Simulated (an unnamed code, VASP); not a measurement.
# What PBE and r²SCAN cost for RhNi

The system is a crystal of composition RhNi. A run at the r²SCAN level (2 atoms, 6×6×6 k mesh) finished in 42 s in VASP, with 1 MPI rank on an AMD EPYC 7R13 (Zen 3).

Starting cell: 2 atoms, space group Pm-3m, edges of 2.947 Å, angles of 90°, 12.80 Å³ per atom. Relaxation of cell and atoms, run with the unnamed code. Settings: plane waves to 420 eV with PAW; an 18×18×18 k mesh; no spin polarisation. PBE result: relaxed volume 12.59 Å³/atom, no gap.

Another cell: 2 atoms, space group Pm-3m, edges of 2.871 Å, angles of 90°, 11.84 Å³ per atom. Single point with fields on a grid, computed with VASP 6.6.1. Settings: plane waves to 520 eV with PAW (Ni, Rh_pv); a 6×6×6 k mesh; no spin polarisation. r²SCAN took 42 s with 1 MPI rank on an AMD EPYC 7R13 (Zen 3). Result: no gap, pressure 9.4 GPa.

The time of r²SCAN includes a first step with PBE, which took 9.2 s. A busy host probably lengthened the run of r²SCAN.

Each step of the r²SCAN run was launched with `mpirun -np 1 vasp_std > vasp.out`.

Each time is the wall time of a single run on a host shared with other jobs, which makes it rough. Results belong to these settings; their convergence is not shown here.
